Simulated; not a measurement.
# Timings for HSeO2: PBE, CCSD(T) and more

HSeO2 has 4 atoms, and is taken here with a charge of −1 and with spin multiplicity 1. A run at the CCSD(T)/def2-TZVPPD level (154 basis functions) took 52 s, on 2 threads of an Arm Neoverse V1.

Neighbour distances: Se–O 1.69 to 1.89 Å, O–H 0.96 Å. Single points, run with an electronic-structure code. Settings: def2-TZVPPD (154 functions). Hardware for each run: 2 threads of an Arm Neoverse V1.

| Method | Energy (hartree) | Correlation energy (hartree) | HOMO–LUMO gap (eV) | Wall time | Notes |
| --- | --- | --- | --- | --- | --- |
| PBE-D4 | −2552.17771 | – | – | 2.1 s |  |
| r²SCAN-D4 | −2552.59352 | – | – | 3.7 s |  |
| B3LYP-D4 | −2552.71920 | – | – | 2.8 s |  |
| PBE0-D4 | −2552.23262 | – | 3.07 | 2.5 s |  |
| ωB97M-V | −2552.50032 | – | – | 9.5 s |  |
| CCSD(T) | −2550.99221 | −0.81538 | – | 52 s | 11 frozen orbitals |

At the same numerical settings on the same kind of machine, r²SCAN-D4 took about 1.8 times as long as PBE-D4, ωB97M-V about 4.5 times and CCSD(T) about 24 times. The highest filled level lies above zero in at least one run, where the extra charge is then held only by the finite basis.

The CCSD(T) run was launched with `dft run in.yaml --threads 2 --pin off --events-out ev --progress --plain --max-ram 4352MiB`.

Times are wall-clock times, each measured once on a host shared with other jobs, which makes it rough. The program was a development build of December 2026, and later builds may differ in speed. Unless noted, its times include a search for a lower state from other starts. The results hold for the settings shown, and need not be converged.
